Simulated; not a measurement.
# Ir4NO8 at 3 levels of theory: results, times and hardware

The system is a supercell of composition Ir4NO8. A run at the r²SCAN level (13 atoms, 4×4×4 k mesh) finished in 5.6 s, on 4 threads of an AMD EPYC 9R45 (Zen 5). Every run below took under a minute.

Cell: 13 atoms, edges of 5.534, 5.534 and 6.404 Å, angles of 54.6°, 54.6° and 70.7°, 10.03 Å³ per atom. Single points with forces, computed with an electronic-structure code. Settings: no spin polarisation. Each run used 4 threads of an AMD EPYC 9R45 (Zen 5).

| Method | Basis | k mesh | Gap (eV) | Largest force (eV/Å) | Wall time |
| --- | --- | --- | --- | --- | --- |
| LDA | PAW (an earlier set), 420 eV | 4×4×4 | none | 0.357 | 2.2 s |
| PBE | PAW (an earlier set), 420 eV | 7×7×7 | none | 0.032 | 11 s |
| r²SCAN | PAW (an earlier set), 500 eV | 4×4×4 | none | 0.355 | 5.6 s |

No ratio to PBE is drawn for r²SCAN, since the runs differ in settings.

The r²SCAN run was launched with `dft run input.yaml --threads 4 --pin off --max-ram 9420MiB --backend cpu --events-out ev --progress --plain --runs-dir out`.

Times are wall-clock times, each measured once on a host shared with other jobs, which makes it rough. The times of the program are those of a development build of December 2026. The results hold for the settings shown, and need not be converged.
